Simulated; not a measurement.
# Timings for CH5ClGeSi: HF and r²SCAN

CH5ClGeSi (SMILES [CH3][GeH]=[SiH]Cl) has 9 atoms, and is taken here as neutral and with spin multiplicity 1. A run at the r²SCAN-D4/def2-SVP level (107 basis functions) needed 1.7 s, on 2 threads of an Intel Xeon 6975P-C (Granite Rapids). Every run below took under ten seconds.

Neighbour distances include: Ge–Si 2.36 Å, Ge–C 2.04 Å, Si–Cl 2.02 Å, Ge–H 1.62 Å. Single points, computed with an electronic-structure code. Each one ran with 2 threads of an Intel Xeon 6975P-C (Granite Rapids).
- r²SCAN-D4 (def2-SVP, 107 functions; no search from other starts): 1.7 s; energy −2867.17575 hartree, HOMO–LUMO gap 1.95 eV
- HF (STO-3G, 46 functions): 0.30 s; energy −2832.20447 hartree

No cost ratio is given, since the runs differ in settings.

The r²SCAN-D4/def2-SVP run was launched with `dft run input.yaml --threads 2 --pin off --max-ram 4350MiB --events-out events.jsonl --progress --plain --runs-dir runs`.

Each time is the wall time of a single run on a shared host, where other jobs can slow it. The program was a development build of December 2026, and later builds may differ in speed. Unless noted, its times include a search for a lower state from other starts. The results hold for the settings shown, and need not be converged.
